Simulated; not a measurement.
# The cost of calculations on AlSnSiH3Cl2

AlSnSiH3Cl2 (SMILES [Cl][Al]1[SiH2][SnH]1[Cl]) has 8 atoms, and is taken here as neutral and with spin multiplicity 1. A geometry optimisation at the PBE0-D4/def2-TZVP level (216 basis functions) needed 4.4 min, on 4 threads of an Arm Neoverse V1. Every run below took under five minutes.

Neighbour distances at the start include: Sn–Cl 2.40 Å, Sn–Si 2.71 Å, Al–Sn 2.68 Å, Al–Cl 2.12 Å. Geometry optimisation, run with an electronic-structure code. Settings: def2-TZVP (216 functions); core potential. PBE0-D4 took 4.4 min on 4 threads of an Arm Neoverse V1. Result: energy −1668.09903 hartree, dipole 2.95 D.

Neighbour distances at the start include: Sn–Cl 2.28 Å, Sn–Si 2.53 Å, Al–Sn 2.77 Å, Al–Cl 2.22 Å. Geometry optimisation, computed with an electronic-structure code. Settings: def2-SVP (113 functions); core potential. PBE-D4 took 13 s on 4 threads of an Arm Neoverse V1. Result: energy −1667.38769 hartree, dipole 2.47 D.

The PBE0-D4/def2-TZVP run was launched with `dft run in.yaml --threads 4 --pin off --events-out ev --progress --plain --max-ram 10444MiB`.

Times are wall-clock times, each measured once on a host shared with other jobs, which makes it rough. The program was a development build of December 2026, and later builds may differ in speed. Unless noted, its times include a search for a lower state from other starts. Results belong to these settings; their convergence is not shown here.
